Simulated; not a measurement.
# What PBE and PBE0 cost for C11H20N4

C11H20N4 has 35 atoms, and is taken here with a charge of −1 and with spin multiplicity 2. A run at the PBE0-D4/def2-TZVP level (585 basis functions) took 8.5 s, on one NVIDIA H100 GPU and 2 threads of an AMD EPYC 7R13 (Zen 3). Every run below took under ten seconds.

Neighbour distances: C–N 1.19 to 1.54 Å, C–C 1.52 to 1.54 Å, C–H 1.10 to 1.11 Å. No bond of normal length joins C9H20N and C2N3, which come within 2.18 Å. Single points, computed with an electronic-structure code. Settings: def2-TZVP (585 functions); unrestricted; no search from other starts; density fitting. Hardware for each run: one NVIDIA H100 GPU and 2 threads of an AMD EPYC 7R13 (Zen 3).

| Method | Energy (hartree) | Wall time | Notes |
| --- | --- | --- | --- |
| PBE-D4 | −649.55223 | 7.0 s | started from an earlier run |
| B97M-V | −650.33282 | 9.0 s | started from an earlier run |
| PBE0-D4 | −649.59410 | 8.5 s |  |

No ratio to PBE-D4 is drawn for B97M-V or PBE0-D4, because of different settings or a start from an earlier run. The highest filled level lies above zero in at least one run, where the extra charge is then held only by the finite basis.

The PBE0-D4 run was launched with `dft run in.yaml --threads 2 --pin off --events-out ev --progress --plain --max-ram 22528MiB --backend cuda --devices 0, --max-vram 18GiB`.

Times are wall-clock times, each measured once on a shared host, where other jobs can slow it. Other jobs may have used the GPU too. The program was a development build of December 2026, and later builds may differ in speed. The results hold for the settings shown, and need not be converged.
